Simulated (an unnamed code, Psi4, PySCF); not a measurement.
# Timings for BHBr2: PBE, CCSD(T) and more

BHBr2 (SMILES BrBBr) has 4 atoms, and is taken here as neutral and with spin multiplicity 1. A run at the CCSD(T)/def2-TZVPP level (141 basis functions) finished in 17 s in the unnamed code, on 4 threads of an Arm Neoverse V1.

Neighbour distances: B–Br 1.89 Å, B–H 1.19 Å. Single points, run with the unnamed code. Each run used 4 threads of an Arm Neoverse V1.

| Method | Basis | Energy (hartree) | Correlation energy (hartree) | HOMO–LUMO gap (eV) | Dipole (D) | Wall time | Notes |
| --- | --- | --- | --- | --- | --- | --- | --- |
| LDA | def2-TZVPP (141 functions) | −5166.42329 | – | 4.24 | – | 0.50 s |  |
| revPBE-D4 | def2-TZVPP (141 functions) | −5173.38892 | – | 4.38 | – | 0.85 s |  |
| B97M-V | def2-TZVPP (141 functions) | −5172.91524 | – | 5.05 | – | 3.9 s |  |
| r²SCAN-D4 | def2-TZVPP (141 functions) | −5173.78319 | – | 4.91 | 0.33 | 2.2 s | also forces |
| HSE06-D4 | def2-TZVPP (141 functions) | −5173.20774 | – | 5.72 | – | 1.3 s |  |
| PBE0-D4 | def2-TZVPP (141 functions) | −5173.20074 | – | 6.50 | – | 1.1 s |  |
| ωB97X-V | def2-TZVPP (141 functions) | −5173.35150 | – | 11.02 | – | 3.5 s |  |
| B2PLYP | def2-TZVPP (141 functions) | −5173.03780 | – | – | – | 2.0 s | 19 frozen orbitals |
| MP2 | def2-QZVPP (265 functions) | −5171.56264 | −1.29313 | – | – | 6.0 s | 19 frozen orbitals |
| RPA@PBE | def2-TZVPP (141 functions) | −5171.12032 | −0.99164 | – | – | 1.6 s | 19 frozen orbitals |
| CCSD(T) | def2-TZVPP (141 functions) | −5170.86085 | −0.69085 | – | – | 17 s | 19 frozen orbitals |

At the same numerical settings on the same kind of machine, B2PLYP/def2-TZVPP took about 0.52 times as long as B97M-V/def2-TZVPP, RPA@PBE/def2-TZVPP about 0.43 times and CCSD(T)/def2-TZVPP about 4.3 times. A ratio under one can come from fewer iterations or a quieter host. No ratio to B97M-V/def2-TZVPP is drawn for MP2/def2-QZVPP, since the runs differ in settings.

Neighbour distances: B–Br 1.89 Å, B–H 1.19 Å. Single points, run with PySCF 2.14.0. Settings: def2-TZVPP (141 functions); density fitting. Each run used 1 thread of an Arm Neoverse N1.

| Method | Energy (hartree) | Correlation energy (hartree) | HOMO–LUMO gap (eV) | Dipole (D) | Notes |
| --- | --- | --- | --- | --- | --- |
| PBE-D4 | −5173.01623 | – | 4.33 | 0.22 |  |
| r²SCAN-D4 | −5173.78297 | – | 4.91 | 0.33 |  |
| ωB97M-V | −5173.52879 | – | 10.71 | 0.39 |  |
| PBE-QIDH | −5172.49422 | – | – | – | 29 frozen orbitals |
| CCSD(T) | −5170.64599 | −0.47609 | – | – | 29 frozen orbitals |

Neighbour distances: B–Br 1.89 Å, B–H 1.19 Å. Single points, run with Psi4 1.11. Settings: density fitting. Each one ran with 2 threads of an Intel Xeon Platinum 8259CL (Cascade Lake).

| Method | Basis | Energy (hartree) | Correlation energy (hartree) | HOMO–LUMO gap (eV) | Dipole (D) | Notes |
| --- | --- | --- | --- | --- | --- | --- |
| PBE-D4 | def2-TZVPP (141 functions) | −5173.01623 | – | 4.33 | 0.22 |  |
| r²SCAN-D4 | def2-TZVPP (141 functions) | −5173.78348 | – | 4.91 | 0.33 |  |
| ωB97M-V | def2-TZVPP (141 functions) | −5173.52873 | – | 10.73 | 0.39 |  |
| MP2 | def2-QZVPP (265 functions) | −5171.56215 | −1.29273 | – | – | 19 frozen orbitals; density fitting for correlation |
| CCSD(T) | def2-TZVPP (141 functions) | −5170.86154 | −0.69163 | – | – | 19 frozen orbitals; density fitting for correlation |

No ratio to PBE-D4/def2-TZVPP is drawn for the higher levels, since the runs differ in settings.

The CCSD(T)/def2-TZVPP (unnamed code) run was launched with `dft run in.yaml --threads 4 --pin off --events-out ev --progress --plain --max-ram 10444MiB`.

Times are wall-clock times, each measured once on a shared host, where other jobs can slow it. The unnamed code was a development build of December 2026, and later builds may differ in speed. Unless noted, its times include a search for a lower state from other starts. Results belong to these settings; their convergence is not shown here.
